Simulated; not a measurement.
# Timings for CH8Al2SSi: BLYP, CCSD(T) and more

CH8Al2SSi (SMILES C[SiH2][AlH][S][AlH2]) has 13 atoms, and is taken here as neutral and with spin multiplicity 1. A run at the CCSD(T)/def2-TZVPP level (311 basis functions) took 13 min, on 4 threads of an Arm Neoverse V1.

Neighbour distances include: Al–S 2.18 to 2.20 Å, Al–Si 2.46 Å, Si–C 1.88 Å, Si–H 1.49 to 1.50 Å. Single points, run with an electronic-structure code. Each one ran with 4 threads of an Arm Neoverse V1.

| Method | Basis | Energy (hartree) | Correlation energy (hartree) | HOMO–LUMO gap (eV) | Dipole (D) | Wall time | Notes |
| --- | --- | --- | --- | --- | --- | --- | --- |
| BLYP-D4 | def2-TZVPP (311 functions) | −1215.57196 | – | 3.59 | – | 3.6 s |  |
| revPBE-D4 | def2-TZVPP (311 functions) | −1215.36030 | – | 3.64 | – | 3.3 s |  |
| B97M-V | def2-TZVPP (311 functions) | −1215.30757 | – | 3.96 | – | 14 s |  |
| r²SCAN-D4 | def2-TZVPP (311 functions) | −1215.45314 | – | 4.02 | 1.55 | 8.0 s | also forces |
| HSE06-D4 | def2-TZVPP (311 functions) | −1215.02160 | – | 4.61 | – | 6.5 s |  |
| PBE0-D4 | def2-TZVPP (311 functions) | −1215.05148 | – | 5.37 | – | 6.0 s |  |
| r²SCANh-D4 | def2-TZVPP (311 functions) | −1215.44567 | – | 4.67 | – | 9.5 s |  |
| PBE-QIDH | def2-TZVPP (311 functions) | −1214.68898 | – | – | – | 9.5 s | 21 frozen orbitals |
| MP2 | def2-QZVPP (577 functions) | −1213.67928 | −0.68502 | – | – | 39 s | 21 frozen orbitals |
| RPA@PBE | def2-TZVPP (311 functions) | −1214.07558 | −1.18611 | – | – | 8.0 s | 21 frozen orbitals |
| CCSD(T) | def2-TZVPP (311 functions) | −1213.69829 | −0.73978 | – | – | 13 min | 21 frozen orbitals |

With matching settings and hardware, PBE-QIDH/def2-TZVPP took about 2.7 times as long as BLYP-D4/def2-TZVPP, RPA@PBE/def2-TZVPP about 2.2 times and CCSD(T)/def2-TZVPP about 230 times. No ratio to BLYP-D4/def2-TZVPP is drawn for r²SCAN-D4/def2-TZVPP or MP2/def2-QZVPP, since the runs differ in settings.

The CCSD(T)/def2-TZVPP run was launched with `dft run in.yaml --threads 4 --pin off --events-out ev --progress --plain --max-ram 10444MiB`.

Times are wall-clock times, each measured once on a host shared with other jobs, which makes it rough. The program was a development build of December 2026, and later builds may differ in speed. Unless noted, its times include a search for a lower state from other starts. Results belong to these settings; their convergence is not shown here.
